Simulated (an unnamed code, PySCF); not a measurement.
# CH7N2: M06-L, CCSD(T) and more

CH7N2 (SMILES CN[NH3+]) has 10 atoms, and is taken here with a charge of +1 and with spin multiplicity 1. A run at the CCSD(T)/def2-TZVP level (135 basis functions) took 45 s in the unnamed code, on 1 thread of an AMD EPYC (Zen 3).

Neighbour distances: N–N 1.42 Å, C–N 1.45 Å, N–H 1.02 to 1.04 Å, C–H 1.10 to 1.11 Å. Single points, computed with PySCF 2.14.0 (with in-house routines). Settings: density fitting. Each one ran with 1 thread of an Arm Neoverse V2.
- M06-L (def2-TZVPD, 174 functions): energy −151.55687 hartree, HOMO–LUMO gap 6.37 eV
- ωB97X-D3(BJ) (ma-def2-TZVP, 147 functions): energy −151.64842 hartree, HOMO–LUMO gap 12.04 eV

Another geometry was used too. Neighbour distances: N–N 1.44 Å, C–N 1.46 Å, N–H 1.03 to 1.05 Å, C–H 1.11 to 1.12 Å. Single point, computed with the unnamed code. Settings: def2-TZVP (135 functions). CCSD(T) (3 frozen orbitals) took 45 s on 1 thread of an AMD EPYC (Zen 3). Result: energy −151.26302 hartree, correlation energy −0.64355 hartree.

The CCSD(T)/def2-TZVP run was launched with `dft run input.yaml --threads 1 --pin off --max-ram 2610MiB --events-out events.jsonl --progress --plain --runs-dir runs`.

Times are wall-clock times, each measured once on a shared host, where other jobs can slow it. The unnamed code was a development build of December 2026, and later builds may differ in speed. Unless noted, its times include a search for a lower state from other starts. Results belong to these settings; their convergence is not shown here.
